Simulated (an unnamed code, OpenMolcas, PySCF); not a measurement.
How long does CCSD(T) take for GeSiH5Cl?

GeSiH5Cl (SMILES Cl[SiH2][GeH3]) has 8 atoms, and is taken here as neutral and with spin multiplicity 1. A run at the CCSD(T)/cc-pVDZ level (88 basis functions) finished in 23 s in the unnamed code, on 1 thread of an Arm Neoverse V1.

Neighbour distances: Ge–Si 2.38 Å, Si–Cl 2.06 Å, Ge–H 1.54 Å, Si–H 1.48 Å. Single points, computed with the unnamed code. Settings: cc-pVDZ (88 functions). Each one ran with 1 thread of an Arm Neoverse V1.

Method   Energy (hartree)  Correlation energy (hartree)  HOMO–LUMO gap (eV)  Wall time  Notes
PBE      −2829.03682       –                             5.81                9.3 s
revPBE   −2829.39747       –                             5.88                9.0 s
r²SCAN   −2829.63626       –                             6.40                20 s
HF       −2826.72187       –                             13.88               5.1 s
B3LYP    −2829.79011       –                             7.46                11 s
HSE06    −2829.15532       –                             7.07                12 s
PBE0     −2829.16972       –                             7.84                13 s
B2PLYP   −2829.00975       –                             –                   18 s       19 frozen orbitals
MP2      −2827.07714       −0.35527                      –                   5.7 s      19 frozen orbitals
RPA@PBE  −2827.33901       −0.65646                      –                   15 s       19 frozen orbitals
CCSD(T)  −2827.14064       −0.41877                      –                   23 s       19 frozen orbitals

With matching settings and hardware, PBE0 took about 1.4 times as long as PBE, B2PLYP about 1.9 times and RPA@PBE about 1.6 times. No ratio to PBE is drawn for MP2 or CCSD(T), since the runs differ in settings. MP2 gives 85 % of the correlation energy of CCSD(T).

The geometry is the same as above. Single points, computed with OpenMolcas 26.06. Settings: cc-pVDZ (88 functions). Hardware for each run: 1 thread of an Intel Xeon Platinum 8259CL (Cascade Lake).

Method   Energy (hartree)  Correlation energy (hartree)  HOMO–LUMO gap (eV)  Dipole (D)  Notes
PBE      −2829.03681       –                             5.81                1.31        also forces
r²SCAN   −2829.63613       –                             6.40                1.41        also forces
HF       −2826.72187       –                             13.88               1.64        also forces
B3LYP    −2829.79010       –                             7.46                1.38        also forces
B2PLYP   −2829.00974       –                             –                   –           19 frozen orbitals
MP2      −2827.07714       −0.35527                      –                   –           19 frozen orbitals
CCSD(T)  −2827.14064       −0.41877                      –                   –           19 frozen orbitals

MP2 gives 85 % of the correlation energy of CCSD(T).

The geometry is the same as above. Single points with forces, computed with PySCF 2.14.0. Each one ran with 1 thread of an Intel Xeon at 2.7 GHz.

Method  Basis                   Energy (hartree)  Correlation energy (hartree)  HOMO–LUMO gap (eV)  Dipole (D)  Notes
PBE     pcseg-1 (88 functions)  −2828.82248       –                             5.75                1.59
B3LYP   pcseg-1 (88 functions)  −2829.57007       –                             7.35                1.67
MP2     3-21G (58 functions)    −2813.09734       −0.15431                      –                   –           19 frozen orbitals

With matching settings and hardware, B3LYP/pcseg-1 took about as long as PBE/pcseg-1. No ratio to PBE/pcseg-1 is drawn for MP2/3-21G, since the runs differ in settings.

The CCSD(T)/cc-pVDZ (unnamed code) run was launched with:
    dft run run.yaml --threads 1 --pin off --max-ram 3480MiB --events-out events.jsonl --progress --plain --runs-dir runs

Each time is the wall time of a single run on a host shared with other jobs, which makes it rough. The times of the unnamed code are those of a development build of December 2026. Unless noted, its times include a search for a lower state from other starts. The results hold for the settings shown, and need not be converged.
